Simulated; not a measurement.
# CH6BLiOSi at 2 levels of theory: results, times and hardware

CH6BLiOSi has 11 atoms, and is taken here as neutral and with spin multiplicity 1. A run at the r²SCAN-D4/def2-SVP level (99 basis functions) took 2.6 s, on 2 threads of an Intel Xeon at 2.7 GHz. Every run below took under ten seconds.

Neighbour distances include: Si–O 1.78 Å, Li–Si 2.41 Å, B–O 1.33 Å, B–C 1.59 Å. Single points, run with an electronic-structure code. Each run used 2 threads of an Intel Xeon at 2.7 GHz.

| Method | Basis | Energy (hartree) | Wall time | Notes |
| --- | --- | --- | --- | --- |
| r²SCAN-D4 | def2-SVP (99 functions) | −438.55417 | 2.6 s | no search from other starts |
| HF | STO-3G (35 functions) | −432.15812 | 0.30 s |  |

No ratio is drawn from the two times, since the runs differ in settings.

The r²SCAN-D4/def2-SVP run was launched with `dft run input.yaml --threads 2 --pin off --max-ram 4350MiB --events-out events.jsonl --progress --plain --runs-dir runs`.

Each time is the wall time of a single run on a host shared with other jobs, which makes it rough. The times of the program are those of a development build of December 2026. Unless noted, its times include a search for a lower state from other starts. The results hold for the settings shown, and need not be converged.
